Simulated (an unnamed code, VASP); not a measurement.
NaInH4 at 2 levels of theory: results, times and hardware

The system is a crystal of composition NaInH4. A relaxation of cell and atoms at the r²SCAN+rVV10 level (6 atoms, 8×8×8 k mesh) finished in 86 min in VASP, with 1 MPI rank on an AMD EPYC 9R45 (Zen 5).

Starting cell: 6 atoms, space group R-3m, edges of 5.732 Å, angles of 39°, 11.19 Å³ per atom. Relaxation of cell and atoms, computed with VASP 6.6.1. Settings: plane waves to 550 eV with PAW (H, In_d, Na_pv); an 8×8×8 k mesh; no spin polarisation. r²SCAN+rVV10 took 86 min with 1 MPI rank on an AMD EPYC 9R45 (Zen 5). Result: relaxed volume 11.03 Å³/atom, gap 0.24 eV.

The time of r²SCAN+rVV10 includes a first relaxation with PBE, which took 13 min.

Starting cell: 6 atoms, space group R-3m, edges of 6.622 Å, angles of 34.3°, 13.70 Å³ per atom. Relaxation of cell and atoms, run with the unnamed code. Settings: plane waves to 420 eV with PAW; a 6×6×6 k mesh; no spin polarisation; PBEsol. Result: relaxed volume 11.19 Å³/atom, no gap.

Each step of the r²SCAN+rVV10 run was launched with:
    mpirun -np 1 vasp_std > vasp.out

Each time is the wall time of a single run on a shared host, where other jobs can slow it. The unnamed code was a development build of December 2026. Gaps are read on the k mesh, which can miss the band edges. Results belong to these settings; their convergence is not shown here.
